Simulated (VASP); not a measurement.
# Timings for Na3GeCPO7: PBE and r²SCAN

The system is a periodic cell of composition Na3GeCPO7. A run at the r²SCAN level (26 atoms, 4×3×3 k mesh) finished in 22 min in VASP, with 4 MPI ranks on an Intel Xeon Platinum 8375C (Ice Lake).

Cell: 26 atoms, space group P2_1, edges of 5.487, 6.884 and 9.259 Å, angles of 90°, 95.4° and 90°, 13.39 Å³ per atom. Single points with forces, stress and field gradients, run with VASP 6.6.1. Settings: a 4×3×3 k mesh; no spin polarisation.

| Method | Basis | Gap (eV) | Pressure (GPa) | Largest force (eV/Å) | Wall time | Hardware |
| --- | --- | --- | --- | --- | --- | --- |
| PBE | PAW (C, Ge_d, Na_pv, O, P), 520 eV | 4.24 | 0.4 | 0.242 | 2.7 min | 1 × NVIDIA H100 + 1 MPI rank, AMD EPYC 7R13 (Zen 3) |
| r²SCAN | PAW (C, Ge_d, Na_pv, O, P), 580 eV | 4.66 | −4.1 | 0.843 | 22 min | 4 MPI ranks, Intel Xeon Platinum 8375C (Ice Lake) |

No ratio is drawn from the two times, since the runs differ in hardware and settings. The time of r²SCAN includes a first step with PBE, which took 5.3 min. A busy host probably lengthened the run of PBE.

Each step of the r²SCAN run was launched with `mpirun -np 4 vasp_std > vasp.out`.

Each time is the wall time of a single run on a host shared with other jobs, which makes it rough. Other jobs may have used the GPU too. Gaps are read on the k mesh, which can miss the band edges. Results belong to these settings; their convergence is not shown here.
